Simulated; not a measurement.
# Timings for CaPbI4: PBEsol and r²SCAN

The system is a crystal of composition CaPbI4. A relaxation of cell and atoms at the r²SCAN+rVV10 level (6 atoms, 4×4×4 k mesh) took 77 s, on 2 threads of an Arm Neoverse V2.

Starting cell: 6 atoms, space group F-43m, edges of 6.790 Å, angles of 60°, 36.89 Å³ per atom. Relaxation of cell and atoms, computed with an electronic-structure code. Settings: plane waves to 500 eV with PAW; a 4×4×4 k mesh; no spin polarisation. r²SCAN+rVV10 took 77 s on 2 threads of an Arm Neoverse V2. Result: relaxed volume 39.42 Å³/atom, no gap.

Starting cell: 6 atoms, space group P1, edges of 6.728, 6.814 and 6.681 Å, angles of 59.9°, 60.8° and 59.5°, 36.15 Å³ per atom. Relaxation of cell and atoms, computed with an electronic-structure code. Settings: plane waves to 420 eV with PAW; a 4×4×4 k mesh; no spin polarisation. PBEsol took 13 min on 2 threads of an Arm Neoverse N1. Result: relaxed volume 43.40 Å³/atom, gap 1.90 eV.

The r²SCAN+rVV10 run was launched with `dft run input.yaml --threads 2 --pin off --max-ram 2211MiB --backend cpu --events-out ev --progress --plain --runs-dir out`.

Times are wall-clock times, each measured once on a host shared with other jobs, which makes it rough. The times of the program are those of a development build of December 2026. Gaps are read on the k mesh, which can miss the band edges. Results belong to these settings; their convergence is not shown here.
